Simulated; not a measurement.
# What PBE and PBE0 cost for CH8N3Nb

CH8N3Nb has 13 atoms, and is taken here as neutral and with spin multiplicity 3, which need not be its ground state. A run at the PBE0-D4/def2-TZVP level (212 basis functions) needed 8.0 s, on 4 threads of an Arm Neoverse V2. Every run below took under ten seconds.

Neighbour distances include: Nb–N 1.98 to 1.99 Å, Nb–C 1.91 Å, Nb–H 2.27 Å, N–H 1.02 Å. Single points, computed with an electronic-structure code. Settings: def2-TZVP (212 functions); unrestricted; no search from other starts; core potential. Hardware for each run: 4 threads of an Arm Neoverse V2.
- PBE-D4 (started from an earlier run): 3.9 s; energy −263.98438 hartree
- r²SCAN-D4 (started from an earlier run): 7.5 s; energy −264.12967 hartree
- PBE0-D4: 8.0 s; energy −263.95997 hartree

No ratio to PBE-D4 is drawn for r²SCAN-D4 or PBE0-D4, because of different settings or a start from an earlier run.

The PBE0-D4 run was launched with `dft run in.yaml --threads 4 --pin off --events-out ev --progress --plain --max-ram 4787MiB`.

Each time is the wall time of a single run on a shared host, where other jobs can slow it. The program was a development build of December 2026, and later builds may differ in speed. Results belong to these settings; their convergence is not shown here.
